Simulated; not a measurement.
# How long does HSE06 take for In47P48?

The system is a supercell of composition In47P48. A run at the HSE06 level (95 atoms, 1×1×1 shifted k mesh) finished in 3.5 min, on one NVIDIA H100 GPU and 11 threads of an AMD EPYC 7R13 (Zen 3).

Cell: 95 atoms, edges of 12.447, 14.373 and 13.616 Å, angles of 90°, 25.64 Å³ per atom. Single point with forces, populations and analysis of states, computed with an electronic-structure code. Settings: plane waves to 420 eV with PAW; a 1×1×1 shifted k mesh; spin-polarised; symmetry off. HSE06 took 3.5 min on one NVIDIA H100 GPU and 11 threads of an AMD EPYC 7R13 (Zen 3). Result: largest force 0.254 eV/Å.

At one k point in this cell, the results of HSE06 may be off.

Starting cell: 95 atoms, edges of 12.447, 14.373 and 13.616 Å, angles of 90°, 25.64 Å³ per atom. Its atoms' positions may differ from those above. Relaxation of the atoms, computed with an electronic-structure code. Further output: populations. Settings: plane waves to 420 eV with PAW; a 1×1×1 shifted k mesh; spin-polarised; symmetry off. PBEsol took 23 s on one NVIDIA H100 GPU and 11 threads of an AMD EPYC 7R13 (Zen 3). Result: gap 0.09 eV, net moment 0.98 μB.

The HSE06 run was launched with `dft run in.yaml --threads 11 --pin off --max-ram 161500MiB --runs-dir r --events-out ev --progress --plain --backend cuda --devices 0, --max-vram 75GiB`.

Times are wall-clock times, each measured once on a shared host, where other jobs can slow it. Other jobs may have used the GPU too. The program was a development build of December 2026, and later builds may differ in speed. With spin, its times can include a search for a lower state. Gaps lie between the cell's highest filled and lowest empty level on the k mesh. Results belong to these settings; their convergence is not shown here.
